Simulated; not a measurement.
# What PBE and CCSD(T) cost for CH2BiF3

CH2BiF3 has 7 atoms, and is taken here as neutral and with spin multiplicity 1. A run at the CCSD(T)/def2-TZVPP level (202 basis functions) finished in 2.8 min, on 4 threads of an Intel Xeon at 2.5 GHz, building on an earlier run. Every run below took under five minutes.

Neighbour distances: C–Bi 2.33 Å, C–F 1.34 to 1.35 Å, Bi–H 1.80 Å. Single points, computed with an electronic-structure code. Settings: no search from other starts; core potential; started from an earlier run. Hardware for each run: 4 threads of an Intel Xeon at 2.5 GHz.

| Method | Basis | Energy (hartree) | Correlation energy (hartree) | HOMO–LUMO gap (eV) | Wall time | Notes |
| --- | --- | --- | --- | --- | --- | --- |
| BLYP-D4 | def2-TZVP (186 functions) | −553.54761 | – | 4.93 | 2.6 s |  |
| PBE-D4 | def2-TZVP (186 functions) | −553.30700 | – | 4.99 | 2.4 s |  |
| B97M-V | def2-TZVP (186 functions) | −553.48715 | – | 5.27 | 7.0 s |  |
| r²SCAN-D4 | def2-TZVP (186 functions) | −553.55852 | – | 5.47 | 4.2 s |  |
| PBE0-D4 | def2-TZVP (186 functions) | −553.27412 | – | 6.85 | 4.0 s |  |
| ωB97M-V | def2-TZVP (186 functions) | −553.43942 | – | 10.60 | 9.5 s |  |
| ωB97X-V | def2-TZVP (186 functions) | −553.45753 | – | 10.91 | 8.6 s |  |
| MP2 | def2-TZVP (186 functions) | −552.35551 | −1.34074 | – | 5.5 s | 8 frozen orbitals |
| RPA@PBE | def2-TZVP (186 functions) | −552.86412 | −1.92654 | – | 7.0 s | 8 frozen orbitals |
| CCSD(T) | def2-TZVPP (202 functions) | −552.38979 | −1.37465 | – | 2.8 min | 8 frozen orbitals |

No ratio to PBE-D4/def2-TZVP is drawn for the higher levels, because of different settings or a start from an earlier run.

The CCSD(T)/def2-TZVPP run was launched with `dft run in.yaml --threads 4 --pin off --events-out ev --progress --plain --max-ram 3916MiB`.

Times are wall-clock times, each measured once on a shared host, where other jobs can slow it. The program was a development build of December 2026, and later builds may differ in speed. Results belong to these settings; their convergence is not shown here.
